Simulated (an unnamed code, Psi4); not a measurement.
# What PBE and CCSD(T) cost for CH5BeN

CH5BeN has 8 atoms, and is taken here as neutral and with spin multiplicity 1. A run at the CCSD(T)/def2-TZVPD level (141 basis functions) took 2.6 s in the unnamed code, on 4 threads of an AMD EPYC 9R45 (Zen 5), building on an earlier run.

Neighbour distances: Be–N 1.51 Å, Be–C 1.69 Å, N–H 1.01 Å, C–H 1.09 to 1.10 Å. Single points, run with the unnamed code. Settings: no search from other starts. Hardware for each run: 4 threads of an AMD EPYC 9R45 (Zen 5).

| Method | Basis | Energy (hartree) | Correlation energy (hartree) | HOMO–LUMO gap (eV) | Dipole (D) | Wall time | Notes |
| --- | --- | --- | --- | --- | --- | --- | --- |
| LDA | def2-TZVP (111 functions) | −109.62766 | – | 5.31 | – | 0.20 s | started from an earlier run |
| PBE-D4 | def2-TZVP (111 functions) | −110.53253 | – | 5.16 | – | 0.30 s | started from an earlier run |
| B97M-V | def2-TZVP (111 functions) | −110.70567 | – | 5.53 | – | 0.85 s | started from an earlier run |
| r²SCAN-D4 | def2-TZVP (111 functions) | −110.62404 | – | 6.07 | 1.06 | 0.55 s | started from an earlier run; also forces |
| HF | 6-31G (37 functions) | −109.87289 | – | 14.57 | – | 0.10 s |  |
| B3LYP-D4 | def2-TZVP (111 functions) | −110.71587 | – | 6.62 | – | 0.30 s | started from an earlier run |
| HSE06-D4 | def2-TZVP (111 functions) | −110.54369 | – | 6.42 | – | 0.35 s | started from an earlier run |
| ωB97M-V | def2-TZVP (111 functions) | −110.63338 | – | 10.30 | – | 0.85 s | started from an earlier run |
| B2PLYP | 6-31G* (52 functions) | −110.50778 | – | – | – | 0.65 s | 2 frozen orbitals; unrestricted; also forces |
| MP2 | def2-TZVP (111 functions) | −110.40469 | −0.45796 | – | – | 0.20 s | 2 frozen orbitals; started from an earlier run |
| RPA@PBE | def2-TZVP (111 functions) | −110.69937 | −0.77334 | – | – | 0.50 s | 2 frozen orbitals; started from an earlier run |
| CCSD(T) | def2-TZVPD (141 functions) | −110.46018 | −0.51085 | – | – | 2.6 s | 2 frozen orbitals; started from an earlier run |

No ratio to PBE-D4/def2-TZVP is drawn for the higher levels, because of different settings or a start from an earlier run.

Another geometry was used too. Neighbour distances: Be–N 1.51 Å, Be–C 1.73 Å, N–H 1.01 Å, C–H 1.09 Å. Single points, run with Psi4 1.11.

| Method | Basis | Energy (hartree) | Correlation energy (hartree) | HOMO–LUMO gap (eV) | Dipole (D) | Notes |
| --- | --- | --- | --- | --- | --- | --- |
| TPSSh | aug-cc-pVDZ (114 functions) | −110.67876 | – | 5.95 | 1.07 | also forces |
| MP2 | aug-cc-pVDZ (114 functions) | −110.30919 | −0.38666 | – | – | 2 frozen orbitals |
| CISD | 6-31G** (70 functions) | −110.31325 | −0.35801 | – | – | 3 frozen orbitals; sfX2C; Cartesian functions |
| CCSD(T) | aug-cc-pVDZ (114 functions) | −110.35358 | −0.43106 | – | – | 2 frozen orbitals |

MP2/aug-cc-pVDZ gives 90 % of the correlation energy of CCSD(T)/aug-cc-pVDZ.

The CCSD(T)/def2-TZVPD run was launched with `dft run in.yaml --threads 4 --pin off --events-out ev --progress --plain --max-ram 3916MiB`.

Times are wall-clock times, each measured once on a shared host, where other jobs can slow it. The times of the unnamed code are those of a development build of December 2026. The results hold for the settings shown, and need not be converged.
